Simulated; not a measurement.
# What PBE and r²SCAN cost for Rb2RhO3

The system is a crystal of composition Rb2RhO3. A run at the r²SCAN level (6 atoms, 8×8×10 k mesh) finished in 3.2 min, on 1 thread of an Intel Xeon Platinum 8488C (Sapphire Rapids). Every run below took under five minutes.

Cell: 6 atoms, space group Cmmm, edges of 7.510, 7.510 and 3.233 Å, angles of 90°, 90° and 142.9°, 18.32 Å³ per atom. Single points with forces, stress and populations, run with an electronic-structure code. Settings: an 8×8×10 k mesh; spin-polarised. Each one ran with 1 thread of an Intel Xeon Platinum 8488C (Sapphire Rapids).
- PBE (plane waves to 420 eV with PAW; also bands on a path, DOS, Bader charges and fields on a grid): 3.4 min; no gap, pressure 0.0 GPa, largest force 0.002 eV/Å, net moment 0.42 μB
- r²SCAN (plane waves to 500 eV with PAW): 3.2 min; no gap, pressure −2.0 GPa, largest force 0.072 eV/Å, net moment 1.22 μB

No cost ratio is given, since the runs differ in settings.

The r²SCAN run was launched with `dft run input.yaml --threads 1 --pin off --max-ram 2560MiB --backend cpu --events-out ev --progress --plain --runs-dir out`.

Times are wall-clock times, each measured once on a host shared with other jobs, which makes it rough. The program was a development build of December 2026, and later builds may differ in speed. With spin, its times can include a search for a lower state. Some runs may not have reached the lowest state. Results belong to these settings; their convergence is not shown here.
